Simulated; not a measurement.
# What HF and r²SCAN cost for CH3AlZn

CH3AlZn has 6 atoms, and is taken here as neutral and with spin multiplicity 1. A run at the r²SCAN-D4/def2-SVP level (78 basis functions) needed 2.5 s, on 1 thread of an Arm Neoverse V1. Every run below took under ten seconds.

Neighbour distances: Zn–Al 2.69 Å, Zn–C 1.94 Å, Al–C 1.87 Å, Al–H 1.61 Å. No bond of normal length joins CHAlZn, H and H, which come within 0.83 Å. Single points, run with an electronic-structure code. Each run used 1 thread of an Arm Neoverse V1.

| Method | Basis | Energy (hartree) | Wall time | Notes |
| --- | --- | --- | --- | --- |
| r²SCAN-D4 | def2-SVP (78 functions) | −2061.07828 | 2.5 s | no search from other starts |
| HF | STO-3G (35 functions) | −2035.20922 | 1.1 s |  |

No ratio is drawn from the two times, since the runs differ in settings.

The r²SCAN-D4/def2-SVP run was launched with `dft run input.yaml --threads 1 --pin off --max-ram 2610MiB --events-out events.jsonl --progress --plain --runs-dir runs`.

Each time is the wall time of a single run on a shared host, where other jobs can slow it. The program was a development build of December 2026, and later builds may differ in speed. Unless noted, its times include a search for a lower state from other starts. Results belong to these settings; their convergence is not shown here.
